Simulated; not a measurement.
# Timings for Tl3Bi: PBE, HSE06 and more

The system is a crystal of composition Tl3Bi. A run at the HSE06 level (4 atoms, 6×6×6 k mesh) finished in 20 min, on 2 threads of an Arm Neoverse V1.

Cell: 4 atoms, space group Pm-3m, edges of 5.040 Å, angles of 90°, 32.01 Å³ per atom. Single points with forces, stress and fields on a grid, computed with an electronic-structure code. Settings: plane waves to 420 eV with PAW; no spin polarisation.
- PBE (10×10×10 mesh): 13 s on 1 thread of an Arm Neoverse V2; no gap, pressure −0.1 GPa
- HSE06 (6×6×6 mesh; also bands on a path, DOS and populations): 20 min on 2 threads of an Arm Neoverse V1; no gap, pressure −1.1 GPa
- PBE0 (6×6×6 mesh; also DOS and populations): 2.7 min on 2 threads of an Arm Neoverse V1; no gap, pressure −1.2 GPa

No ratio to PBE is drawn for HSE06 or PBE0, since the runs differ in hardware and settings.

The HSE06 run was launched with `dft run input.yaml --threads 2 --pin off --max-ram 5120MiB --backend cpu --events-out ev --progress --plain --runs-dir out`.

Each time is the wall time of a single run on a shared host, where other jobs can slow it. The program was a development build of December 2026, and later builds may differ in speed. Results belong to these settings; their convergence is not shown here.
